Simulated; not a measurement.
# Nb3C5 at 2 levels of theory: results, times and hardware

The system is a crystal of composition Nb3C5. A run at the r²SCAN level (8 atoms, 10×10×4 k mesh) finished in 3.6 min, on 1 thread of an Arm Neoverse V2.

Cell: 8 atoms, space group Pmmm, edges of 3.021, 3.116 and 9.141 Å, angles of 90°, 10.76 Å³ per atom. Single points with forces and stress, computed with an electronic-structure code. Settings: no spin polarisation. Hardware for each run: 1 thread of an Arm Neoverse V2.

| Method | Basis | k mesh | Gap (eV) | Pressure (GPa) | Largest force (eV/Å) | Wall time | Notes |
| --- | --- | --- | --- | --- | --- | --- | --- |
| PBE | PAW, 420 eV | 8×8×4 | none | 0.1 | 0.138 | 14 s |  |
| r²SCAN | PAW, 500 eV | 10×10×4 | none | −1.5 | 0.351 | 3.6 min | also bands on a path, DOS, Bader charges, populations and fields on a grid |

No cost ratio is given, since the runs differ in settings.

The r²SCAN run was launched with `dft run input.yaml --threads 1 --pin off --max-ram 2560MiB --backend cpu --events-out ev --progress --plain --runs-dir out`.

Each time is the wall time of a single run on a shared host, where other jobs can slow it. The program was a development build of December 2026, and later builds may differ in speed. Results belong to these settings; their convergence is not shown here.
